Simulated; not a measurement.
# The cost of calculations on CH3MgS

CH3MgS has 6 atoms, and is taken here with a charge of −1 and with spin multiplicity 1. A geometry optimisation at the PBE0-D4/def2-TZVPD level (145 basis functions) finished in 51 s, on 2 threads of an Arm Neoverse V2. Every run below took under a minute.

Neighbour distances at the start: Mg–S 2.87 Å, Mg–C 2.01 Å, S–H 1.36 to 1.42 Å, C–H 1.13 Å. Geometry optimisation, run with an electronic-structure code. Settings: def2-TZVPD (145 functions). PBE0-D4 took 51 s on 2 threads of an Arm Neoverse V2. Result: energy −637.82045 hartree.

Neighbour distances at the start: Mg–S 2.00 Å, Mg–C 2.40 Å, S–H 1.36 Å, C–H 1.06 Å. Geometry optimisation, computed with an electronic-structure code. Settings: def2-SVPD (92 functions). PBE-D4 took 46 s on 2 threads of an Arm Neoverse V2. Result: energy −637.46396 hartree.

The PBE0-D4/def2-TZVPD run was launched with `dft run in.yaml --threads 2 --pin off --events-out ev --progress --plain --max-ram 4352MiB`.

Times are wall-clock times, each measured once on a shared host, where other jobs can slow it. The program was a development build of December 2026, and later builds may differ in speed. Unless noted, its times include a search for a lower state from other starts. The results hold for the settings shown, and need not be converged.
